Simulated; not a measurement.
# GeSi3H: results and run times by method

GeSi3H (SMILES [Si]1[SiH][Si][Ge]1) has 5 atoms, and is taken here as neutral and with spin multiplicity 2. A run at the CCSD(T)/def2-SVP level (91 basis functions) finished in 30 s, on 2 threads of an AMD EPYC 7R43 (Zen 3). Every run below took under five minutes.

Neighbour distances: Ge–Si 2.39 Å, Si–Si 2.23 Å, Si–H 1.50 Å. Single points, computed with an electronic-structure code. Settings: unrestricted. Each one ran with 2 threads of an AMD EPYC 7R43 (Zen 3).
- MP2 (def2-TZVPP, 188 functions; 24 frozen orbitals): 60 s; energy −2943.22831 hartree, correlation energy −0.55641 hartree
- CCSD(T) (def2-SVP, 91 functions; 24 frozen orbitals): 30 s; energy −2942.63727 hartree, correlation energy −0.53113 hartree

No cost ratio is given, since the runs differ in settings. ⟨S²⟩ of the unrestricted determinant reaches 0.92, against 0.75 for a pure spin state.

Another geometry was used too. Neighbour distances: Ge–Si 2.42 Å, Si–Si 2.25 to 2.26 Å, Si–H 1.49 Å. Single point, run with an electronic-structure code. Settings: def2-SVP (91 functions); unrestricted; no search from other starts. r²SCAN-D4 took 6.0 s on 2 threads of an AMD EPYC 7R43 (Zen 3). Result: energy −2945.38727 hartree.

The CCSD(T)/def2-SVP run was launched with `dft run input.yaml --threads 2 --pin off --max-ram 4350MiB --events-out events.jsonl --progress --plain --runs-dir runs`.

Times are wall-clock times, each measured once on a shared host, where other jobs can slow it. The program was a development build of December 2026, and later builds may differ in speed. Unless noted, its times include a search for a lower state from other starts. The results hold for the settings shown, and need not be converged.
